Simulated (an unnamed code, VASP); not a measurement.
# What HSE06 cost for C63

The system is a supercell of composition C63. A run at the HSE06 level (63 atoms, 1×1×1 shifted k mesh) took 5.1 s in the unnamed code, on one NVIDIA GB200 GPU and 8 threads of an Arm Neoverse V2.

Starting cell: 63 atoms, edges of 7.121 Å, angles of 90°, 5.73 Å³ per atom. Relaxation of the atoms, computed with the unnamed code. Settings: plane waves to 500 eV with PAW; a 2×2×2 shifted k mesh; no spin polarisation. r²SCAN took 22 s on 4 threads of an Intel Xeon 6975P-C (Granite Rapids). Result: no gap.

Another structure of this composition: 63 atoms, edges of 7.108 Å, angles of 90°, 5.70 Å³ per atom. Single point with forces, populations and analysis of states, computed with the unnamed code. Settings: plane waves to 420 eV with PAW; a 1×1×1 shifted k mesh; no spin polarisation; symmetry off. HSE06 took 5.1 s on one NVIDIA GB200 GPU and 8 threads of an Arm Neoverse V2. Result: largest force 0.166 eV/Å.

At one k point in this cell, the results of HSE06 may be off.

Another structure of this composition, at the start: 63 atoms, edges of 7.140 Å, angles of 90°, 5.78 Å³ per atom. Relaxation of the atoms, computed with VASP 6.6.1. Settings: plane waves to 520 eV with PAW (C); a 2×2×2 k mesh; no spin polarisation; PBE. Result: no gap.

The HSE06 run was launched with `dft run in.yaml --threads 8 --pin off --max-ram 118750MiB --runs-dir r --events-out ev --progress --plain --backend cuda --devices 0, --max-vram 170GiB`.

Times are wall-clock times, each measured once on a shared host, where other jobs can slow it. Other jobs may have used the GPU too. The times of the unnamed code are those of a development build of December 2026. The 1×1×1 mesh is coarse, and a denser one would cost more. Results belong to these settings; their convergence is not shown here.
